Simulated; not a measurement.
# How long does CCSD(T) take for CH4BBr?

CH4BBr has 7 atoms, and is taken here as neutral and with spin multiplicity 1. A run at the CCSD(T)/def2-TZVPP level (166 basis functions) took 14 s, on 2 threads of an AMD EPYC 9R45 (Zen 5).

Neighbour distances include: C–Br 1.99 Å, B–Br 2.32 Å, B–C 1.55 Å, C–H 1.09 Å. Single points, run with an electronic-structure code. Hardware for each run: 2 threads of an AMD EPYC 9R45 (Zen 5).

| Method | Basis | Energy (hartree) | Correlation energy (hartree) | HOMO–LUMO gap (eV) | Dipole (D) | Wall time | Notes |
| --- | --- | --- | --- | --- | --- | --- | --- |
| LDA | def2-TZVPP (166 functions) | −2635.27795 | – | 5.10 | – | 0.50 s |  |
| BLYP-D4 | def2-TZVPP (166 functions) | −2639.51375 | – | 5.15 | – | 0.80 s |  |
| B97M-V | def2-TZVPP (166 functions) | −2639.06717 | – | 5.93 | – | 3.0 s |  |
| r²SCAN-D4 | def2-TZVPP (166 functions) | −2639.46042 | – | 5.82 | 1.58 | 1.6 s | also forces |
| BHLYP-D4 | def2-TZVPP (166 functions) | −2639.47703 | – | 9.64 | – | 1.1 s |  |
| HSE06-D4 | def2-TZVPP (166 functions) | −2639.13695 | – | 6.74 | – | 1.1 s |  |
| PBE0-D4 | def2-TZVPP (166 functions) | −2639.13732 | – | 7.52 | – | 1.0 s |  |
| PBE-QIDH | def2-TZVPP (166 functions) | −2638.81572 | – | – | – | 1.8 s | 11 frozen orbitals |
| MP2 | def2-QZVPP (323 functions) | −2638.24736 | −0.89591 | – | – | 6.5 s | 11 frozen orbitals |
| RPA@PBE | def2-TZVPP (166 functions) | −2638.18015 | −0.91633 | – | – | 1.8 s | 11 frozen orbitals |
| CCSD(T) | def2-TZVPP (166 functions) | −2637.91052 | −0.61160 | – | – | 14 s | 11 frozen orbitals |

With matching settings and hardware, PBE-QIDH/def2-TZVPP took about 0.60 times as long as B97M-V/def2-TZVPP, RPA@PBE/def2-TZVPP about 0.58 times and CCSD(T)/def2-TZVPP about 4.5 times. A ratio under one can come from fewer iterations or a quieter host. No ratio to B97M-V/def2-TZVPP is drawn for MP2/def2-QZVPP, since the runs differ in settings.

The CCSD(T)/def2-TZVPP run was launched with `dft run in.yaml --threads 2 --pin off --events-out ev --progress --plain --max-ram 4352MiB`.

Times are wall-clock times, each measured once on a shared host, where other jobs can slow it. The times of the program are those of a development build of December 2026. Unless noted, its times include a search for a lower state from other starts. Results belong to these settings; their convergence is not shown here.
